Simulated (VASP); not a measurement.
TiMo3: results and run times by method

The system is a crystal of composition TiMo3. A run at the r²SCAN level (4 atoms, 12×12×12 k mesh) needed 11 min in VASP, with 1 MPI rank on an AMD EPYC (Zen 5).

Cell: 4 atoms, space group Im-3m, edges of 4.502 Å, angles of 109.5°, 17.57 Å³ per atom. Single points with fields on a grid, computed with VASP 6.6.1. Settings: a 12×12×12 k mesh; no spin polarisation. Each one ran with 1 MPI rank on an AMD EPYC (Zen 5).

Method  Basis                       Gap (eV)  Pressure (GPa)  Wall time
PBE     PAW (Mo_sv, Ti_sv), 500 eV  none      0.3             3.0 min
r²SCAN  PAW (Mo_sv, Ti_sv), 550 eV  none      −1.3            11 min

No cost ratio is given, since the runs differ in settings. The time of r²SCAN includes a first step with PBE, which took 2.6 min.

Each step of the r²SCAN run was launched with:
    mpirun -np 1 vasp_std > vasp.out

Each time is the wall time of a single run on a shared host, where other jobs can slow it. Results belong to these settings; their convergence is not shown here.
